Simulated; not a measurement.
# How long does HSE06 take for Sb8?

The system is a slab of composition Sb8. A run at the HSE06 level (8 atoms, 6×6×1 k mesh) needed 2.2 min, on 8 threads of an Arm Neoverse N1. Every run below took under five minutes.

Cell: 8 atoms, edges of 4.308, 4.308 and 28.783 Å, angles of 90°, 90° and 120°. Single points, run with an electronic-structure code. Settings: no spin polarisation. Each one ran with 8 threads of an Arm Neoverse N1.

| Method | Basis | k mesh | Gap (eV) | Largest force (eV/Å) | Wall time | Notes |
| --- | --- | --- | --- | --- | --- | --- |
| PBE | PAW, 420 eV | 6×6×1 | 0.05 | – | 4.1 s |  |
| r²SCAN | PAW, 500 eV | 10×10×1 | none | 0.202 | 19 s | also forces |
| HSE06 | PAW, 420 eV | 6×6×1 | 0.09 | – | 2.2 min |  |

With matching settings and hardware, HSE06 took about 32 times as long as PBE. No ratio to PBE is drawn for r²SCAN, since the runs differ in settings.

The HSE06 run was launched with `dft run input.yaml --threads 8 --pin off --max-ram 12288MiB --backend cpu --events-out ev --progress --plain --runs-dir out`.

Times are wall-clock times, each measured once on a host shared with other jobs, which makes it rough. The times of the program are those of a development build of December 2026. Gaps lie between the cell's highest filled and lowest empty level on the k mesh. The results hold for the settings shown, and need not be converged.
